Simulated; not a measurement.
# Timings for CH3BFSi: PBE, CCSD(T) and more

CH3BFSi (SMILES B[C-]=[SiH]F) has 7 atoms, and is taken here with a charge of −1 and with spin multiplicity 1. A run at the CCSD(T)/def2-TZVPPD level (213 basis functions) took 55 s, on 2 threads of an AMD EPYC 9R14 (Zen 4). Every run below took under a minute.

Neighbour distances include: Si–F 1.64 Å, Si–C 1.66 Å, B–C 1.44 Å, Si–H 1.49 Å. Single points, computed with an electronic-structure code. Settings: def2-TZVPPD (213 functions). Hardware for each run: 2 threads of an AMD EPYC 9R14 (Zen 4).

| Method | Energy (hartree) | Correlation energy (hartree) | HOMO–LUMO gap (eV) | Wall time | Notes |
| --- | --- | --- | --- | --- | --- |
| PBE-D4 | −453.85923 | – | – | 1.7 s |  |
| r²SCAN-D4 | −454.08468 | – | – | 3.0 s |  |
| B3LYP-D4 | −454.23337 | – | – | 2.8 s |  |
| PBE0-D4 | −453.88805 | – | 4.23 | 2.5 s |  |
| ωB97M-V | −454.11252 | – | – | 7.5 s |  |
| CCSD(T) | −453.43974 | −0.70903 | – | 55 s | 8 frozen orbitals |

With matching settings and hardware, r²SCAN-D4 took about 1.8 times as long as PBE-D4, ωB97M-V about 4.4 times and CCSD(T) about 32 times.

The CCSD(T) run was launched with `dft run in.yaml --threads 2 --pin off --events-out ev --progress --plain --max-ram 4352MiB`.

Each time is the wall time of a single run on a host shared with other jobs, which makes it rough. The program was a development build of December 2026, and later builds may differ in speed. Unless noted, its times include a search for a lower state from other starts. Results belong to these settings; their convergence is not shown here.
